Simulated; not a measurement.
# Timings for Si2H2Cl2: HF and r²SCAN

Si2H2Cl2 (SMILES [SiH][SiH](Cl)Cl) has 6 atoms, and is taken here as neutral and with spin multiplicity 1. A run at the r²SCAN-D4/def2-SVP level (82 basis functions) finished in 0.83 s, on 2 threads of an Intel Xeon 6975P-C (Granite Rapids). Every run below took under ten seconds.

Neighbour distances: Si–Cl 2.07 to 2.08 Å, Si–Si 2.29 Å, Si–H 1.47 to 1.50 Å. Single points, computed with an electronic-structure code. Each one ran with 2 threads of an Intel Xeon 6975P-C (Granite Rapids).
- r²SCAN-D4 (def2-SVP, 82 functions; no search from other starts): 0.83 s; energy −1500.02438 hartree, HOMO–LUMO gap 1.84 eV
- HF (STO-3G, 38 functions): 0.16 s; energy −1481.57167 hartree

No ratio is drawn from the two times, since the runs differ in settings.

The r²SCAN-D4/def2-SVP run was launched with `dft run input.yaml --threads 2 --pin off --max-ram 4350MiB --events-out events.jsonl --progress --plain --runs-dir runs`.

Each time is the wall time of a single run on a host shared with other jobs, which makes it rough. The program was a development build of December 2026, and later builds may differ in speed. Unless noted, its times include a search for a lower state from other starts. The results hold for the settings shown, and need not be converged.
